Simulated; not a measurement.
# Timings for CsPbF3: PBE, r²SCAN and more

The system is a crystal of composition CsPbF3. A run at the r²SCAN level (5 atoms, 6×6×6 k mesh) needed 1.9 min, on 1 thread of an Arm Neoverse N1, building on an earlier run. Every run below took under five minutes.

Cell: 5 atoms, space group Pm-3m, edges of 4.905, 4.905 and 4.907 Å, angles of 90°, 23.61 Å³ per atom. Single points, run with an electronic-structure code. Settings: a 6×6×6 k mesh; no spin polarisation.
- LDA (plane waves to 420 eV with PAW; also forces, stress, bands on a path, DOS, Bader charges, populations and fields on a grid): 3.1 min on 1 thread of an Arm Neoverse N1; gap 2.80 eV, pressure −4.5 GPa
- PBE (plane waves to 420 eV with PAW; started from an earlier run; also analysis of states): 16 s on 1 thread of an Intel Xeon Platinum 8259CL (Cascade Lake); gap 2.96 eV
- r²SCAN (plane waves to 500 eV with PAW; started from an earlier run; also bands on a path): 1.9 min on 1 thread of an Arm Neoverse N1; gap 3.37 eV

No ratio to PBE is drawn for r²SCAN, since the runs differ in hardware and settings.

The r²SCAN run was launched with `dft run input.yaml --threads 1 --pin off --max-ram 2560MiB --backend cpu --events-out ev --progress --plain --runs-dir out`.

Each time is the wall time of a single run on a host shared with other jobs, which makes it rough. The times of the program are those of a development build of December 2026. Gaps are read on the k mesh, which can miss the band edges. Results belong to these settings; their convergence is not shown here.
